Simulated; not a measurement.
# The cost of calculations on Ga3Al4

Ga3Al4 has 7 atoms, and is taken here with a charge of +1 and with spin multiplicity 1. A run at the CCSD(T)/def2-SVP level (168 basis functions) needed 62 s, on 4 threads of an Arm Neoverse V1, building on an earlier run.

Neighbour distances: Ga–Al 2.57 to 2.78 Å, Al–Al 2.60 to 2.92 Å. Single points, run with an electronic-structure code. Settings: no search from other starts. Hardware for each run: 4 threads of an Arm Neoverse V1.

| Method | Basis | Energy (hartree) | Correlation energy (hartree) | HOMO–LUMO gap (eV) | Wall time | Notes |
| --- | --- | --- | --- | --- | --- | --- |
| PBE-D4 | def2-TZVP (292 functions) | −6742.76494 | – | 0.69 | 9.0 s | started from an earlier run; also forces |
| B97M-V | def2-TZVP (292 functions) | −6742.77899 | – | 0.84 | 32 s | started from an earlier run |
| r²SCAN-D4 | def2-TZVP (292 functions) | −6743.98275 | – | 0.82 | 17 s | started from an earlier run |
| HF | STO-3G (90 functions) | −6658.29171 | – | 6.49 | 8.5 s |  |
| CAM-B3LYP-D4 | def2-TZVP (292 functions) | −6744.43257 | – | 3.67 | 21 s | started from an earlier run |
| PBE0-D4 | def2-TZVP (292 functions) | −6742.93049 | – | 1.88 | 24 s | started from an earlier run |
| PBE-QIDH | def2-TZVP (292 functions) | −6741.52319 | – | – | 25 s | 47 frozen orbitals; started from an earlier run |
| MP2 | def2-TZVP (292 functions) | −6738.15623 | −0.99370 | – | 24 s | 47 frozen orbitals; started from an earlier run |
| CCSD(T) | def2-SVP (168 functions) | −6737.00917 | −0.94373 | – | 62 s | 47 frozen orbitals; started from an earlier run |

No ratio to PBE-D4/def2-TZVP is drawn for the higher levels, since the runs differ in settings.

The CCSD(T)/def2-SVP run was launched with `dft run in.yaml --threads 4 --pin off --events-out ev --progress --plain --max-ram 4787MiB`.

Times are wall-clock times, each measured once on a shared host, where other jobs can slow it. The program was a development build of December 2026, and later builds may differ in speed. Results belong to these settings; their convergence is not shown here.
